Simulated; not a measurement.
# Timings for MnCuAs: PBE, r²SCAN and more

The system is a crystal of composition MnCuAs. A relaxation of cell and atoms at the r²SCAN level (12 atoms, 6×11×6 k mesh) needed 26 min, on 4 threads of an Intel Xeon Platinum 8375C (Ice Lake).

Starting cell: 12 atoms, space group Pnma, edges of 6.619, 3.858 and 7.305 Å, angles of 90°, 15.55 Å³ per atom. Relaxations of cell and atoms, computed with an electronic-structure code. Further output: populations. Settings: a 6×11×6 k mesh; spin-polarised.
- LDA (plane waves to 420 eV with PAW): 14 min on 4 threads of an Intel Xeon 6975P-C (Granite Rapids); relaxed volume 12.84 Å³/atom, no gap
- PBE (plane waves to 420 eV with PAW): 11 min on 4 threads of an Intel Xeon 6975P-C (Granite Rapids); relaxed volume 14.81 Å³/atom, no gap
- r²SCAN (plane waves to 500 eV with PAW): 26 min on 4 threads of an Intel Xeon Platinum 8375C (Ice Lake); relaxed volume 15.22 Å³/atom, no gap

No ratio to PBE is drawn for r²SCAN, since the runs differ in hardware and settings.

The r²SCAN run was launched with `dft run input.yaml --threads 4 --pin off --max-ram 8192MiB --backend cpu --events-out ev --progress --plain --runs-dir out`.

Times are wall-clock times, each measured once on a shared host, where other jobs can slow it. The times of the program are those of a development build of December 2026. With spin, its times can include a search for a lower state. Some runs may not have reached the lowest state. The results hold for the settings shown, and need not be converged.
